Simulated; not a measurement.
# BGeH4Cl: results and run times by method

BGeH4Cl has 7 atoms, and is taken here as neutral and with spin multiplicity 1. A run at the CCSD(T)/def2-TZVPP level (177 basis functions) finished in 68 s, on 2 threads of an Arm Neoverse V1.

Neighbour distances: Ge–Cl 2.19 Å, B–Ge 2.23 Å, Ge–H 1.82 Å, B–H 1.20 to 1.28 Å. Single points, run with an electronic-structure code. Settings: def2-TZVPP (177 functions). Each run used 2 threads of an Arm Neoverse V1.

| Method | Energy (hartree) | Correlation energy (hartree) | HOMO–LUMO gap (eV) | Wall time | Notes |
| --- | --- | --- | --- | --- | --- |
| PBE-D4 | −2563.95152 | – | – | 2.6 s |  |
| r²SCAN-D4 | −2564.43800 | – | – | 6.5 s |  |
| B3LYP-D4 | −2564.57789 | – | – | 4.5 s |  |
| PBE0-D4 | −2564.04734 | – | 5.54 | 4.8 s |  |
| ωB97M-V | −2564.33124 | – | – | 13 s |  |
| CCSD(T) | −2562.53043 | −0.62804 | – | 68 s | 15 frozen orbitals |

At the same numerical settings on the same kind of machine, r²SCAN-D4 took about 2.5 times as long as PBE-D4, ωB97M-V about 5.0 times and CCSD(T) about 26 times.

The CCSD(T) run was launched with `dft run in.yaml --threads 2 --pin off --events-out ev --progress --plain --max-ram 4352MiB`.

Times are wall-clock times, each measured once on a host shared with other jobs, which makes it rough. The program was a development build of December 2026, and later builds may differ in speed. Unless noted, its times include a search for a lower state from other starts. Results belong to these settings; their convergence is not shown here.
